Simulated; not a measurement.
# The cost of calculations on ZrAl15O24

The system is a supercell of composition ZrAl15O24 with a charge of +1 per cell. A run at the HSE06 level (40 atoms, 1×1×1 shifted k mesh) took 20 s, on 8 threads of an Arm Neoverse V2, building on an earlier run.

Cell: 40 atoms, edges of 5.181, 10.361 and 10.361 Å, angles of 55.3°, 8.76 Å³ per atom. Single points with forces, run with an electronic-structure code. Settings: a 1×1×1 shifted k mesh; no spin polarisation. Each run used 8 threads of an Arm Neoverse V2.
- PBE (plane waves to 550 eV with PAW (an earlier set)): 3.1 s; gap 5.27 eV, largest force 0.011 eV/Å
- r²SCAN (plane waves to 500 eV with PAW (an earlier set)): 4.3 s; gap 5.82 eV, largest force 0.087 eV/Å
- HSE06 (plane waves to 420 eV with PAW (an earlier set); started from an earlier run; also populations and analysis of states): 20 s; gap 7.06 eV, largest force 0.221 eV/Å

No ratio to PBE is drawn for r²SCAN or HSE06, since the runs differ in settings.

The HSE06 run was launched with `dft run input.yaml --threads 8 --pin off --max-ram 18841MiB --backend cpu --events-out ev --progress --plain --runs-dir out`.

Each time is the wall time of a single run on a host shared with other jobs, which makes it rough. The program was a development build of December 2026, and later builds may differ in speed. Gaps lie between the cell's highest filled and lowest empty level on the k mesh. The 1×1×1 mesh is coarse, and a denser one would cost more. The results hold for the settings shown, and need not be converged.
